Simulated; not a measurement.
# Al2BAs3: results and run times by method

The system is a crystal of composition Al2BAs3. A run at the HSE06 level (6 atoms, 6×6×6 k mesh) finished in 4.8 min, on 4 threads of an Arm Neoverse V2. Every run below took under ten minutes.

Cell: 6 atoms, space group Imm2, edges of 6.607 Å, angles of 146.8°, 60.3° and 131.1°, 19.61 Å³ per atom. Single points with forces, stress and bands on a path, run with an electronic-structure code. Settings: no spin polarisation. Each run used 4 threads of an Arm Neoverse V2.

| Method | Basis | k mesh | Gap (eV) | Pressure (GPa) | Largest force (eV/Å) | Wall time | Notes |
| --- | --- | --- | --- | --- | --- | --- | --- |
| PBE | PAW, 420 eV | 8×8×8 | 0.77 | 1.8 | 0.158 | 14 s | also fields on a grid |
| r²SCAN | PAW, 500 eV | 8×8×8 | 1.08 | 0.0 | 0.002 | 23 s | also fields on a grid |
| HSE06 | PAW, 420 eV | 6×6×6 | 1.42 | −0.2 | 0.145 | 4.8 min |  |
| PBE0 | PAW, 420 eV | 6×6×6 | 2.08 | −0.4 | 0.142 | 5.0 min |  |

No ratio to PBE is drawn for r²SCAN, HSE06 or PBE0, since the runs differ in settings.

Starting cell: 6 atoms, space group Imm2, edges of 6.654 Å, angles of 146.9°, 60.3° and 131.1°, 20.03 Å³ per atom. Relaxation of cell and atoms, run with an electronic-structure code. Settings: plane waves to 500 eV with PAW; an 8×8×8 k mesh; no spin polarisation. r²SCAN took 67 s on 4 threads of an Arm Neoverse V2. Result: relaxed volume 19.61 Å³/atom, gap 1.08 eV.

The HSE06 run was launched with `dft run input.yaml --threads 4 --pin off --max-ram 6451MiB --backend cpu --events-out ev --progress --plain --runs-dir out`.

Each time is the wall time of a single run on a shared host, where other jobs can slow it. The program was a development build of December 2026, and later builds may differ in speed. Gaps are read on the k mesh, which can miss the band edges. The results hold for the settings shown, and need not be converged.
